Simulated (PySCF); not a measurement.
# The cost of calculations on C7H8O2

C7H8O2 (SMILES O=CC1CCC=CC1=O) has 17 atoms, and is taken here as neutral and with spin multiplicity 1. A run at the B3LYP/def2-SVP level (166 basis functions) finished in 24 s in PySCF, on 1 thread of an Arm Neoverse N1. Every run below took under five minutes.

Neighbour distances: C–O 1.20 to 1.21 Å, C–C 1.33 to 1.54 Å, C–H 1.08 to 1.11 Å. NMR calculation with field gradients, computed with PySCF 2.14.0 (with in-house routines). Settings: pcSseg-1 (193 functions); density fitting; continuum solvent, methanol. WP04 took 59 s on 1 thread of an Arm Neoverse N1. Result: mean C shielding 55.3 ppm, mean H shielding 27.33 ppm, HOMO–LUMO gap 4.49 eV.

The geometry is the same as above. Single point, run with PySCF 2.14.0 (with in-house routines). Settings: def2-SVP (166 functions); density fitting; continuum solvent, methanol. B3LYP took 24 s on 1 thread of an Arm Neoverse N1. Result: energy −421.68157 hartree, HOMO–LUMO gap 5.02 eV, dipole 3.40 D.

Times are wall-clock times, each measured once on a host shared with other jobs, which makes it rough. The results hold for the settings shown, and need not be converged.
